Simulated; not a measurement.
# The cost of calculations on HfB7

HfB7 has 8 atoms, and is taken here as neutral and with spin multiplicity 2. A run at the CCSD(T)/def2-SVPD level (175 basis functions) needed 6.9 min, on 4 threads of an Intel Xeon Platinum 8488C (Sapphire Rapids), building on an earlier run. Every run below took under ten minutes.

Neighbour distances: Hf–B 2.18 to 2.48 Å, B–B 1.57 to 1.93 Å. Single points, computed with an electronic-structure code. Settings: unrestricted; no search from other starts; core potential. Hardware for each run: 4 threads of an Intel Xeon Platinum 8488C (Sapphire Rapids).
- PBE-D4 (def2-TZVPD, 302 functions; started from an earlier run): 15 s; energy −221.51188 hartree
- r²SCAN-D4 (def2-TZVPD, 302 functions; started from an earlier run): 45 s; energy −221.65152 hartree
- PBE0-D4 (def2-TZVPD, 302 functions): 34 s; energy −221.48633 hartree
- CCSD(T) (def2-SVPD, 175 functions; 7 frozen orbitals; started from an earlier run): 6.9 min; energy −220.65640 hartree, correlation energy −0.91438 hartree

No ratio to PBE-D4/def2-TZVPD is drawn for r²SCAN-D4/def2-TZVPD, PBE0-D4/def2-TZVPD or CCSD(T)/def2-SVPD, because of different settings or a start from an earlier run. ⟨S²⟩ of the unrestricted determinant reaches 1.64, against 0.75 for a pure spin state. The T1 diagnostic reaches 0.066, so coupled cluster is less dependable here than usual.

The CCSD(T)/def2-SVPD run was launched with `dft run in.yaml --threads 4 --pin off --events-out ev --progress --plain --max-ram 4787MiB`.

Times are wall-clock times, each measured once on a host shared with other jobs, which makes it rough. The times of the program are those of a development build of December 2026. The results hold for the settings shown, and need not be converged.
